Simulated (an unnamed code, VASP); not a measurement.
# The cost of calculations on LaRh3Ga2

The system is a crystal of composition LaRh3Ga2. A run at the r²SCAN level (6 atoms, 7×7×9 k mesh) took 11 min in VASP, with 1 MPI rank on an AMD EPYC 9R45 (Zen 5).

Cell: 6 atoms, space group P6/mmm, edges of 5.677, 5.677 and 3.769 Å, angles of 90°, 90° and 120°, 17.53 Å³ per atom. Single points with forces and stress, computed with VASP 6.6.1. Settings: no spin polarisation.

| Method | Basis | k mesh | Gap (eV) | Pressure (GPa) | Wall time | Hardware |
| --- | --- | --- | --- | --- | --- | --- |
| LDA | PAW (Ga_d, La, Rh_pv), 500 eV | 5×5×7 | none | −6.5 | 80 s | 1 MPI rank, AMD EPYC (Zen 5) |
| PBEsol | PAW (Ga_d, La, Rh_pv), 500 eV | 5×5×7 | none | −3.0 | 1.7 min | 1 MPI rank, AMD EPYC (Zen 5) |
| r²SCAN | PAW (Ga_d, La, Rh_pv), 520 eV | 7×7×9 | none | 0.1 | 11 min | 1 MPI rank, AMD EPYC 9R45 (Zen 5) |

No ratio to LDA is drawn for r²SCAN, since the runs differ in hardware and settings. The time of r²SCAN includes a first step with PBE, which took 2.1 min.

Starting cell: 6 atoms, space group P6/mmm, edges of 6.028, 6.028 and 3.389 Å, angles of 90°, 90° and 120°, 17.77 Å³ per atom. Relaxation of cell and atoms, run with the unnamed code. Further output: DOS, Bader charges, populations and fields on a grid. Settings: plane waves to 500 eV with PAW; a 7×7×10 k mesh; no spin polarisation; started from an earlier run; r²SCAN. Result: relaxed volume 17.49 Å³/atom, no gap.

Each step of the r²SCAN (VASP) run was launched with `mpirun -np 1 vasp_std > vasp.out`.

Each time is the wall time of a single run on a shared host, where other jobs can slow it. The results hold for the settings shown, and need not be converged.
